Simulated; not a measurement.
# SiH2ClF at 12 levels of theory: results, times and hardware

SiH2ClF (SMILES F[SiH2]Cl) has 5 atoms, and is taken here as neutral and with spin multiplicity 1. A run at the CCSD(T)/cc-pV(Q+d)Z level (243 basis functions) finished in 16 s, on one NVIDIA H100 GPU and 2 threads of an AMD EPYC 7R13 (Zen 3). Every run below took under a minute.

Neighbour distances: Si–Cl 2.04 Å, Si–F 1.59 Å, Si–H 1.48 Å. Single points, run with an electronic-structure code.

| Method | Basis | Energy (hartree) | Correlation energy (hartree) | HOMO–LUMO gap (eV) | Dipole (D) | Wall time | Hardware | Notes |
| --- | --- | --- | --- | --- | --- | --- | --- | --- |
| LDA | def2-TZVPP (143 functions) | −847.61743 | – | 6.82 | – | 0.92 s | 2 threads, AMD EPYC 7R13 (Zen 3) |  |
| revPBE-D4 | def2-TZVPP (143 functions) | −850.74264 | – | 7.11 | – | 1.6 s | 2 threads, AMD EPYC 7R13 (Zen 3) |  |
| B97M-V | def2-TZVPP (143 functions) | −850.68859 | – | 7.72 | – | 6.0 s | 2 threads, AMD EPYC 7R13 (Zen 3) |  |
| r²SCAN-D4 | def2-TZVPP (143 functions) | −850.82153 | – | 7.83 | 1.26 | 3.0 s | 2 threads, AMD EPYC 7R13 (Zen 3) | also forces |
| HSE06-D4 | def2-TZVPP (143 functions) | −850.53116 | – | 8.54 | – | 1.8 s | 2 threads, AMD EPYC 7R13 (Zen 3) |  |
| LC-ωPBE | def2-TZVPP (143 functions) | −850.64959 | – | 14.33 | – | 1.5 s | 2 threads, AMD EPYC 7R13 (Zen 3) |  |
| PBE0-D4 | def2-TZVPP (143 functions) | −850.54975 | – | 9.32 | – | 2.5 s | 2 threads, AMD EPYC 7R13 (Zen 3) |  |
| PBE-QIDH | def2-TZVPP (143 functions) | −850.37183 | – | – | – | 2.7 s | 2 threads, AMD EPYC 7R13 (Zen 3) | 11 frozen orbitals |
| RPA@PBE | def2-TZVPP (143 functions) | −850.09794 | −0.91373 | – | – | 2.5 s | 2 threads, AMD EPYC 7R13 (Zen 3) | 11 frozen orbitals |
| CCSD(T) | def2-TZVPP (143 functions) | −849.83647 | −0.61078 | – | – | 6.5 s | 2 threads, AMD EPYC 7R13 (Zen 3) | 11 frozen orbitals |
| CCSD(T) | cc-pV(Q+d)Z (243 functions) | −849.91528 | −0.66492 | – | – | 16 s | 1 × NVIDIA H100 + 2 threads, AMD EPYC 7R13 (Zen 3) | 11 frozen orbitals |

No ratio to LDA/def2-TZVPP is drawn for the higher levels, because of different hardware or settings or a very short run. A busy host probably lengthened the runs of PBE0-D4/def2-TZVPP and CCSD(T)/cc-pV(Q+d)Z.

Neighbour distances: Si–Cl 2.04 Å, Si–F 1.59 Å, Si–H 1.48 Å. The geometry need not be a minimum. Single points, computed with an electronic-structure code. Each run used 4 threads of an Arm Neoverse V1.

| Method | Basis | Energy (hartree) | Correlation energy (hartree) | Wall time | Notes |
| --- | --- | --- | --- | --- | --- |
| PBE-D4 | def2-TZVPP (143 functions) | −850.48205 | – | 0.65 s |  |
| MP2 | def2-QZVPP (257 functions) | −849.86826 | −0.61532 | 3.3 s | 11 frozen orbitals |

No ratio is drawn from the two times, since the runs differ in settings.

The CCSD(T)/cc-pV(Q+d)Z run was launched with `dft run in.yaml --threads 2 --pin off --events-out ev --progress --plain --max-ram 32768MiB --backend cuda --devices 0, --max-vram 18GiB`.

Each time is the wall time of a single run on a host shared with other jobs, which makes it rough. Other jobs may have used the GPU too. The times of the program are those of a development build of December 2026. Unless noted, its times include a search for a lower state from other starts. Results belong to these settings; their convergence is not shown here.
